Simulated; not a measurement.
# CdZn8Ga15O32: results and run times by method

The system is a supercell of composition CdZn8Ga15O32 with a charge of −1 per cell. A relaxation of the atoms at the HSE06 level (56 atoms, 1×1×1 shifted k mesh) took 25 s, on one NVIDIA GB300 GPU and 8 threads of an Arm Neoverse V2. Every run below took under a minute.

Starting cell: 56 atoms, edges of 8.340 Å, angles of 90°, 10.36 Å³ per atom. Relaxation of the atoms, run with an electronic-structure code. Further output: populations and analysis of states. Settings: plane waves to 420 eV with PAW; a 1×1×1 shifted k mesh; no spin polarisation; symmetry off. HSE06 took 25 s on one NVIDIA GB300 GPU and 8 threads of an Arm Neoverse V2. Result: gap 5.04 eV.

Starting cell: 56 atoms, edges of 8.340 Å, angles of 90°, 10.36 Å³ per atom. Its atoms' positions may differ from those above. Relaxation of the atoms, computed with an electronic-structure code. Further output: populations. Settings: plane waves to 420 eV with PAW; a 1×1×1 shifted k mesh; no spin polarisation; symmetry off. PBEsol took 5.5 s on one NVIDIA GB300 GPU and 8 threads of an Arm Neoverse V2. Result: gap 3.19 eV.

The HSE06 run was launched with `dft run in.yaml --threads 8 --pin off --max-ram 118750MiB --runs-dir r --events-out ev --progress --plain --backend cuda --devices 0,`.

Times are wall-clock times, each measured once on a shared host, where other jobs can slow it. Other jobs may have used the GPU too. The program was a development build of December 2026, and later builds may differ in speed. Gaps lie between the cell's highest filled and lowest empty level on the k mesh. The 1×1×1 mesh is coarse, and a denser one would cost more. Results belong to these settings; their convergence is not shown here.
